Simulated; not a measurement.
# Timings for Be2Cl2F2: PBE, PBE0 and more

Be2Cl2F2 has 6 atoms, and is taken here with a charge of +1 and with spin multiplicity 2. A run at the PBE0-D4/def2-TZVP level (174 basis functions) finished in 7.5 s, on 4 threads of an Arm Neoverse V1, building on an earlier run. Every run below took under a minute.

Neighbour distances: Be–Cl 1.83 Å, Be–F 1.59 Å, Be–Be 2.26 Å. Single points, run with an electronic-structure code. Settings: def2-TZVP (174 functions); unrestricted; no search from other starts; started from an earlier run. Each run used 4 threads of an Arm Neoverse V1.
- PBE-D4: 2.8 s; energy −1149.02196 hartree
- r²SCAN-D4: 12 s; energy −1149.48707 hartree
- PBE0-D4: 7.5 s; energy −1149.08704 hartree

No ratio to PBE-D4 is drawn for r²SCAN-D4 or PBE0-D4, because of a start from an earlier run.

The PBE0-D4 run was launched with `dft run in.yaml --threads 4 --pin off --events-out ev --progress --plain --max-ram 3916MiB`.

Times are wall-clock times, each measured once on a shared host, where other jobs can slow it. The program was a development build of December 2026, and later builds may differ in speed. The results hold for the settings shown, and need not be converged.
